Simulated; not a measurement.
# How long does HSE06 take for La15YO24?

The system is a supercell of composition La15YO24 with a charge of +1 per cell. A run at the HSE06 level (40 atoms, 1×1×1 shifted k mesh) finished in 5.7 min, on 8 threads of an Intel Xeon Platinum 8488C (Sapphire Rapids), building on an earlier run.

Cell: 40 atoms, edges of 7.881, 7.881 and 12.376 Å, angles of 90°, 90° and 120°, 16.64 Å³ per atom. Single points with forces, run with an electronic-structure code. Settings: a 1×1×1 shifted k mesh; spin-polarised; total moment held. Each one ran with 8 threads of an Intel Xeon Platinum 8488C (Sapphire Rapids).

| Method | Basis | Gap (eV) | Largest force (eV/Å) | Net moment (μB) | Wall time | Notes |
| --- | --- | --- | --- | --- | --- | --- |
| PBE | PAW (an earlier set), 550 eV | 0.06 | 0.012 | 1.00 | 24 s |  |
| r²SCAN | PAW (an earlier set), 500 eV | 0.08 | 0.064 | 1.00 | 32 s |  |
| HSE06 | PAW (an earlier set), 420 eV | 0.40 | 0.626 | 1.00 | 5.7 min | started from an earlier run; also populations, field gradients and analysis of states |

No ratio to PBE is drawn for r²SCAN or HSE06, since the runs differ in settings. At one k point in this cell, the results of HSE06 may be off.

The HSE06 run was launched with `dft run input.yaml --threads 8 --pin off --max-ram 19783MiB --backend cpu --events-out ev --progress --plain --runs-dir out`.

Each time is the wall time of a single run on a host shared with other jobs, which makes it rough. The program was a development build of December 2026, and later builds may differ in speed. With spin, its times can include a search for a lower state. Gaps lie between the cell's highest filled and lowest empty level on the k mesh. The 1×1×1 mesh is coarse, and a denser one would cost more. The results hold for the settings shown, and need not be converged.
